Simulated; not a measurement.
# The cost of calculations on C5H10BF

C5H10BF (SMILES FC1CCBCC1) has 17 atoms, and is taken here as neutral and with spin multiplicity 1. A run at the r²SCAN-D4/def2-SVP level (148 basis functions) took 2.2 s, on 4 threads of an Arm Neoverse V1.

Neighbour distances include: C–F 1.39 Å, C–C 1.53 Å, B–C 1.57 Å, C–H 1.09 to 1.10 Å. Single points, run with an electronic-structure code. Hardware for each run: 4 threads of an Arm Neoverse V1.
- r²SCAN-D4 (def2-SVP, 148 functions; no search from other starts): 2.2 s; energy −320.82252 hartree
- HF (STO-3G, 45 functions): 0.20 s; energy −315.30319 hartree

No ratio is drawn from the two times, since the runs differ in settings.

The r²SCAN-D4/def2-SVP run was launched with `dft run input.yaml --threads 4 --pin off --max-ram 7830MiB --events-out events.jsonl --progress --plain --runs-dir runs`.

Each time is the wall time of a single run on a host shared with other jobs, which makes it rough. The times of the program are those of a development build of December 2026. Unless noted, its times include a search for a lower state from other starts. Results belong to these settings; their convergence is not shown here.
